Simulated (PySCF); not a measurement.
# GdNH3: results and run times by method

GdNH3 has 5 atoms, and is taken here with a charge of +3 and with spin multiplicity 1. A run at the PBE0 level (62 basis functions) took 1.6 s in PySCF, on 2 threads of an Arm Neoverse V2, building on an earlier run.

Neighbour distances: Gd–N 2.35 Å, N–H 1.05 Å. Single points with forces, computed with PySCF 2.14.0. Settings: Gd lcecp-1-SVP with ECP53, N def2-SVP, H def2-SVP (62 functions); density fitting; 7 f electrons in the core, outside the multiplicity; started from an earlier run. Hardware for each run: 2 threads of an Arm Neoverse V2.
- BP86: 1.8 s; energy −91.15354 hartree, HOMO–LUMO gap 5.08 eV
- revPBE: 1.8 s; energy −91.12753 hartree, HOMO–LUMO gap 4.92 eV
- HF: 0.70 s; energy −90.42309 hartree, HOMO–LUMO gap 14.51 eV
- PBE0: 1.6 s; energy −91.03419 hartree, HOMO–LUMO gap 7.37 eV

No ratio to BP86 is drawn for PBE0, because of a start from an earlier run.

Another geometry was used too. Neighbour distances: Gd–N 2.34 Å, N–H 1.05 Å. Single point with forces, run with PySCF 2.14.0. Settings: Gd lcecp-1-SVP with ECP53, N def2-SVP, H def2-SVP (62 functions); density fitting; 7 f electrons in the core, outside the multiplicity; started from an earlier run. r²SCAN took 2.6 s on 2 threads of an Arm Neoverse V1. Result: energy −91.09013 hartree, HOMO–LUMO gap 5.90 eV.

The PBE0 run was launched with `OMP_NUM_THREADS=2 python run.py`.

Each time is the wall time of a single run on a host shared with other jobs, which makes it rough. The results hold for the settings shown, and need not be converged.
